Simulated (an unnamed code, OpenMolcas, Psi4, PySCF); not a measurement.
# BSiH3OF2: results and run times by method

BSiH3OF2 (SMILES FB(F)O[SiH3]) has 8 atoms, and is taken here as neutral and with spin multiplicity 1. A run at the CCSD(T)/cc-pVDZ level (89 basis functions) took 32 s in the unnamed code, on 1 thread of an Arm Neoverse V2.

Neighbour distances: Si–O 1.66 Å, B–F 1.32 to 1.33 Å, B–O 1.34 Å, Si–H 1.48 Å. Single points, computed with the unnamed code. Settings: cc-pVDZ (89 functions). Hardware for each run: 1 thread of an Arm Neoverse V2.

| Method | Energy (hartree) | Correlation energy (hartree) | HOMO–LUMO gap (eV) | Wall time | Notes |
| --- | --- | --- | --- | --- | --- |
| PBE | −590.79187 | – | 7.41 | 7.2 s |  |
| revPBE | −591.08874 | – | 7.50 | 6.9 s |  |
| r²SCAN | −591.10157 | – | 8.24 | 13 s |  |
| HF | −589.33303 | – | 16.75 | 3.3 s |  |
| B3LYP | −591.28761 | – | 9.35 | 8.7 s |  |
| HSE06 | −590.81563 | – | 9.02 | 9.3 s |  |
| ωB97M-V | −591.16347 | – | 13.94 | 73 s |  |
| B2PLYP | −590.90482 | – | – | 14 s | 9 frozen orbitals |
| MP2 | −590.06305 | −0.73002 | – | 3.6 s | 9 frozen orbitals |
| RPA@PBE | −590.40607 | −1.12326 | – | 13 s | 9 frozen orbitals |
| CCSD(T) | −590.10728 | −0.77425 | – | 32 s | 9 frozen orbitals |

At the same numerical settings on the same kind of machine, B2PLYP took about 1.9 times as long as PBE, MP2 about 0.50 times and RPA@PBE about 1.8 times. A ratio under one can come from fewer iterations or a quieter host. No ratio to PBE is drawn for CCSD(T), since the runs differ in settings. MP2 gives 94 % of the correlation energy of CCSD(T).

The geometry is the same as above. Single points, computed with PySCF 2.14.0.

| Method | Basis | Energy (hartree) | Correlation energy (hartree) | HOMO–LUMO gap (eV) | Dipole (D) | Hardware | Notes |
| --- | --- | --- | --- | --- | --- | --- | --- |
| PBE | cc-pVDZ (89 functions) | −590.79187 | – | 7.41 | 1.63 | 1 thread, Intel Xeon at 2.7 GHz |  |
| r²SCAN | cc-pVDZ (89 functions) | −591.10157 | – | 8.24 | 1.69 | 1 thread, Intel Xeon at 2.7 GHz |  |
| B3LYP | cc-pVDZ (89 functions) | −591.28761 | – | 9.35 | 1.75 | 1 thread, Intel Xeon at 2.7 GHz |  |
| B2PLYP | cc-pVDZ (89 functions) | −590.90482 | – | – | – | 1 thread, Intel Xeon at 2.7 GHz | 9 frozen orbitals |
| MP2 | def2-TZVP (179 functions) | −590.41522 | −0.93114 | – | – | 1 thread, Intel Xeon at 2.5 GHz (Skylake/Cascade Lake) | 9 frozen orbitals; also forces |
| CCSD(T) | cc-pVDZ (89 functions) | −590.10728 | −0.77425 | – | – | 1 thread, Intel Xeon at 2.7 GHz | 9 frozen orbitals |

The geometry is the same as above. Single points, computed with OpenMolcas 26.06. Settings: cc-pVDZ (89 functions). Each run used 1 thread of an Arm Neoverse V2.

| Method | Energy (hartree) | Correlation energy (hartree) | HOMO–LUMO gap (eV) | Dipole (D) | Notes |
| --- | --- | --- | --- | --- | --- |
| PBE | −590.79187 | – | 7.41 | 1.63 | also forces |
| r²SCAN | −591.10158 | – | 8.24 | 1.69 | also forces |
| HF | −589.33303 | – | 16.75 | 2.00 | also forces |
| B3LYP | −591.28761 | – | 9.35 | 1.75 | also forces |
| B2PLYP | −590.90482 | – | – | – | 9 frozen orbitals |
| MP2 | −590.06305 | −0.73002 | – | – | 9 frozen orbitals |
| CCSD(T) | −590.10728 | −0.77425 | – | – | 9 frozen orbitals |

MP2 gives 94 % of the correlation energy of CCSD(T).

The geometry is the same as above. Single points, run with Psi4 1.11.

| Method | Basis | Energy (hartree) | Correlation energy (hartree) | HOMO–LUMO gap (eV) | Dipole (D) | Hardware | Notes |
| --- | --- | --- | --- | --- | --- | --- | --- |
| BP86 | def2-SVP (89 functions) | −590.95404 | – | 7.60 | 1.66 | 1 thread, AMD EPYC 7R43 (Zen 3) | density fitting |
| HF | cc-pVDZ (89 functions) | −589.33303 | – | 16.75 | 2.00 | 1 thread, Intel Xeon 6975P-C (Granite Rapids) |  |
| B3LYP-D3(BJ) | def2-SVP (89 functions) | −590.97542 | – | 9.49 | 1.78 | 1 thread, Intel Xeon Platinum 8375C (Ice Lake) | density fitting |
| MP2 | cc-pVDZ (89 functions) | −590.06305 | −0.73002 | – | – | 1 thread, Intel Xeon 6975P-C (Granite Rapids) | 9 frozen orbitals |

No ratio to BP86/def2-SVP is drawn for B3LYP-D3(BJ)/def2-SVP or MP2/cc-pVDZ, since the runs differ in hardware and settings.

The CCSD(T)/cc-pVDZ (unnamed code) run was launched with `dft run run.yaml --threads 1 --pin off --max-ram 3480MiB --events-out events.jsonl --progress --plain --runs-dir runs`.

Each time is the wall time of a single run on a host shared with other jobs, which makes it rough. The times of the unnamed code are those of a development build of December 2026. Unless noted, its times include a search for a lower state from other starts. The results hold for the settings shown, and need not be converged.
